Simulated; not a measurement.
# CH5AlFN: results and run times by method

CH5AlFN (SMILES [CH3][Al]([NH2])[F]) has 9 atoms, and is taken here as neutral and with spin multiplicity 3, which need not be its ground state. A run at the PBE0/def2-TZVPD level (202 basis functions) needed 52 s, on 2 threads of an AMD EPYC (Zen 3). Every run below took under a minute.

Neighbour distances include: Al–F 1.67 Å, Al–N 1.76 Å, Al–C 1.94 Å, N–H 1.01 Å. Single point, computed with an electronic-structure code. Settings: def2-TZVPD (202 functions); unrestricted. PBE0 took 52 s on 2 threads of an AMD EPYC (Zen 3). Result: energy −437.83551 hartree.

Another geometry was used too. Neighbour distances include: Al–F 1.66 Å, Al–N 1.78 Å, Al–C 1.98 Å, N–H 1.01 Å. Single point, computed with an electronic-structure code. Settings: def2-SVP (85 functions); unrestricted; no search from other starts. r²SCAN-D4 took 8.4 s on 2 threads of an AMD EPYC (Zen 3). Result: energy −437.69591 hartree.

The PBE0/def2-TZVPD run was launched with `dft run input.yaml --threads 2 --pin off --max-ram 4350MiB --events-out events.jsonl --progress --plain --runs-dir runs`.

Each time is the wall time of a single run on a host shared with other jobs, which makes it rough. The times of the program are those of a development build of December 2026. Unless noted, its times include a search for a lower state from other starts. The results hold for the settings shown, and need not be converged.
